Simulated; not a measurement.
# C3H8FGa: results and run times by method

C3H8FGa (SMILES [CH2]C.[CH3][Ga][F]) has 13 atoms, and is taken here as neutral and with spin multiplicity 3, which need not be its ground state. A run at the CCSD(T)/def2-SVP level (128 basis functions) took 78 s, on 2 threads of an Intel Xeon Platinum 8488C (Sapphire Rapids). Every run below took under five minutes.

Neighbour distances: Ga–F 1.79 Å, Ga–C 2.03 Å, C–C 1.48 Å, C–H 1.10 to 1.11 Å. No bond of normal length joins C2H5 and CH3FGa, which come within 2.49 Å. Single points, computed with an electronic-structure code. Settings: unrestricted. Each one ran with 2 threads of an Intel Xeon Platinum 8488C (Sapphire Rapids).

| Method | Basis | Energy (hartree) | Correlation energy (hartree) | Wall time | Notes |
| --- | --- | --- | --- | --- | --- |
| MP2 | def2-TZVPP (284 functions) | −2141.99048 | −0.97803 | 13 s | 13 frozen orbitals |
| CCSD(T) | def2-SVP (128 functions) | −2141.37733 | −0.87331 | 78 s | 13 frozen orbitals |

No ratio is drawn from the two times, since the runs differ in settings.

The CCSD(T)/def2-SVP run was launched with `dft run input.yaml --threads 2 --pin off --max-ram 5220MiB --events-out events.jsonl --progress --plain --runs-dir runs`.

Each time is the wall time of a single run on a host shared with other jobs, which makes it rough. The program was a development build of December 2026, and later builds may differ in speed. Unless noted, its times include a search for a lower state from other starts. Results belong to these settings; their convergence is not shown here.
